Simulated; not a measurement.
# Timings for C11H16: LDA, CCSD(T) and more

C11H16 (SMILES Cc1ccc(C(C)(C)C)cc1) has 27 atoms, and is taken here as neutral and with spin multiplicity 1. A run at the CCSD(T)/def2-TZVPP level (565 basis functions) took 2.7 min, on one NVIDIA H100 GPU and 4 threads of an AMD EPYC 7R13 (Zen 3). Every run below took under five minutes.

Neighbour distances: C–C 1.38 to 1.53 Å, C–H 1.08 to 1.09 Å. Single points, run with an electronic-structure code. Each run used one NVIDIA H100 GPU and 4 threads of an AMD EPYC 7R13 (Zen 3).

| Method | Basis | Energy (hartree) | Correlation energy (hartree) | HOMO–LUMO gap (eV) | Dipole (D) | Wall time | Notes |
| --- | --- | --- | --- | --- | --- | --- | --- |
| LDA | def2-TZVPP (565 functions) | −424.95875 | – | 4.65 | – | 4.0 s |  |
| BLYP-D4 | def2-TZVPP (565 functions) | −428.79949 | – | 4.70 | – | 4.0 s |  |
| B97M-V | def2-TZVPP (565 functions) | −429.00400 | – | 5.09 | – | 6.0 s |  |
| r²SCAN-D4 | def2-TZVPP (565 functions) | −428.72017 | – | 5.05 | 0.07 | 3.3 s | also forces |
| HSE06-D4 | def2-TZVPP (565 functions) | −428.44286 | – | 5.82 | – | 5.5 s |  |
| LC-ωPBE | def2-TZVPP (565 functions) | −428.67906 | – | 11.13 | – | 5.5 s |  |
| PBE0-D4 | def2-TZVPP (565 functions) | −428.47085 | – | 6.58 | – | 4.5 s |  |
| B2PLYP | def2-TZVPP (565 functions) | −428.57229 | – | – | – | 6.0 s | 11 frozen orbitals |
| MP2 | def2-QZVPP (1107 functions) | −427.99381 | −1.94910 | – | – | 21 s | 11 frozen orbitals |
| CCSD(T) | def2-TZVPP (565 functions) | −428.02180 | −1.99559 | – | – | 2.7 min | 11 frozen orbitals |

No ratio to LDA/def2-TZVPP is drawn for the higher levels, because of different settings or a GPU on a shared host.

The CCSD(T)/def2-TZVPP run was launched with `dft run in.yaml --threads 4 --pin off --events-out ev --progress --plain --max-ram 66560MiB --backend cuda --devices 0, --max-vram 37GiB`.

Times are wall-clock times, each measured once on a host shared with other jobs, which makes it rough. Other jobs may have used the GPU too. The program was a development build of December 2026, and later builds may differ in speed. Unless noted, its times include a search for a lower state from other starts. The results hold for the settings shown, and need not be converged.
